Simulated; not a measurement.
# How long does CCSD(T) take for CH5BF2?

CH5BF2 has 9 atoms, and is taken here as neutral and with spin multiplicity 1. A run at the CCSD(T)/def2-TZVPP level (194 basis functions) finished in 66 s, on 4 threads of an Arm Neoverse N1.

Neighbour distances: B–F 1.35 Å, B–C 1.76 Å, C–H 1.09 Å, B–H 1.27 to 1.34 Å. The geometry comes from a search for a transition state. Single points, run with an electronic-structure code. Each run used 4 threads of an Arm Neoverse N1.

| Method | Basis | Energy (hartree) | Correlation energy (hartree) | HOMO–LUMO gap (eV) | Wall time | Notes |
| --- | --- | --- | --- | --- | --- | --- |
| BLYP-D4 | def2-TZVPP (194 functions) | −265.75215 | – | – | 1.8 s |  |
| PBE-D4 | def2-TZVPP (194 functions) | −265.51484 | – | – | 1.8 s |  |
| B97M-V | def2-TZVPP (194 functions) | −265.74239 | – | – | 8.0 s |  |
| r²SCAN-D4 | def2-TZVPP (194 functions) | −265.68013 | – | – | 3.7 s |  |
| HF | STO-3G (25 functions) | −260.68218 | – | – | 0.15 s |  |
| B3LYP-D4 | def2-TZVPP (194 functions) | −265.81791 | – | – | 2.2 s |  |
| PBE0-D4 | def2-TZVPP (194 functions) | −265.52664 | – | 9.08 | 2.2 s |  |
| ωB97M-V | def2-TZVPP (194 functions) | −265.70322 | – | – | 7.5 s |  |
| PBE-QIDH | def2-TZVPP (194 functions) | −265.49041 | – | – | 4.1 s | 4 frozen orbitals |
| MP2 | def2-QZVPP (378 functions) | −265.37189 | −0.89333 | – | 16 s | 4 frozen orbitals |
| RPA@PBE | def2-TZVPP (194 functions) | −265.71895 | −1.29846 | – | 4.1 s | 4 frozen orbitals |
| CCSD(T) | def2-TZVPP (194 functions) | −265.34141 | −0.87503 | – | 66 s | 4 frozen orbitals |

At the same numerical settings on the same kind of machine, PBE-QIDH/def2-TZVPP took about 2.3 times as long as PBE-D4/def2-TZVPP, RPA@PBE/def2-TZVPP about 2.3 times and CCSD(T)/def2-TZVPP about 37 times. No ratio to PBE-D4/def2-TZVPP is drawn for MP2/def2-QZVPP, since the runs differ in settings.

The CCSD(T)/def2-TZVPP run was launched with `dft run in.yaml --threads 4 --pin off --events-out ev --progress --plain --max-ram 9574MiB`.

Each time is the wall time of a single run on a shared host, where other jobs can slow it. The times of the program are those of a development build of December 2026. Unless noted, its times include a search for a lower state from other starts. The results hold for the settings shown, and need not be converged.
